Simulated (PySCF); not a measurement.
How long does B3LYP take for C6H9NO?

C6H9NO (SMILES CN(C)c1ccco1) has 17 atoms, and is taken here as neutral and with spin multiplicity 1. An NMR calculation at the B3LYP/def2-SVPD level (235 basis functions) finished in 33 s in PySCF, on 1 thread of an Arm Neoverse V2. Every run below took under a minute.

Neighbour distances: C–O 1.35 to 1.36 Å, C–N 1.38 to 1.45 Å, C–C 1.35 to 1.42 Å, C–H 1.07 to 1.10 Å. NMR calculations, computed with PySCF 2.14.0 (with in-house routines). Settings: density fitting.

Method  Basis                      Mean C shielding (ppm)  Mean H shielding (ppm)  HOMO–LUMO gap (eV)  Wall time  Hardware                                               Notes
B3LYP   def2-SVPD (235 functions)  99.6                    27.82                   5.46                33 s       1 thread, Arm Neoverse V2                              continuum solvent, acetone
PBE0    pcSseg-1 (181 functions)   89.0                    27.73                   6.10                24 s       1 thread, Intel Xeon Platinum 8488C (Sapphire Rapids)

No cost ratio is given, since the runs differ in hardware and settings.

Times are wall-clock times, each measured once on a host shared with other jobs, which makes it rough. The results hold for the settings shown, and need not be converged.
